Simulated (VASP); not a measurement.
# What PBE and r²SCAN cost for Nb3Pb

The system is a crystal of composition Nb3Pb. A relaxation of cell and atoms at the r²SCAN level (8 atoms, 6×6×6 k mesh) took 46 min in VASP, with 1 MPI rank on an Intel Xeon (Emerald Rapids).

Starting cell: 8 atoms, space group Pm-3n, edges of 5.333 Å, angles of 90°, 18.96 Å³ per atom. Relaxations of cell and atoms, run with VASP 6.6.1. Settings: plane waves to 600 eV with PAW (Nb_sv, Pb_d); a 6×6×6 k mesh; no spin polarisation.

| Method | Relaxed volume (Å³/atom) | Gap (eV) | Wall time | Hardware |
| --- | --- | --- | --- | --- |
| LDA | 18.30 | none | 11 min | 1 MPI rank, Intel Xeon (Emerald Rapids) |
| PBE | 19.35 | none | 12 min | 1 MPI rank, AMD EPYC (Zen 5) |
| r²SCAN | 19.17 | none | 46 min | 1 MPI rank, Intel Xeon (Emerald Rapids) |

No ratio to PBE is drawn for r²SCAN, since the runs differ in hardware. The cell relaxes to 19.17 Å³ per atom with r²SCAN, against 19.35 with PBE. The time of r²SCAN includes a first step with PBE, which took 3.5 min.

Each step of the r²SCAN run was launched with `mpirun -np 1 vasp_std > vasp.out`.

Each time is the wall time of a single run on a shared host, where other jobs can slow it. The results hold for the settings shown, and need not be converged.
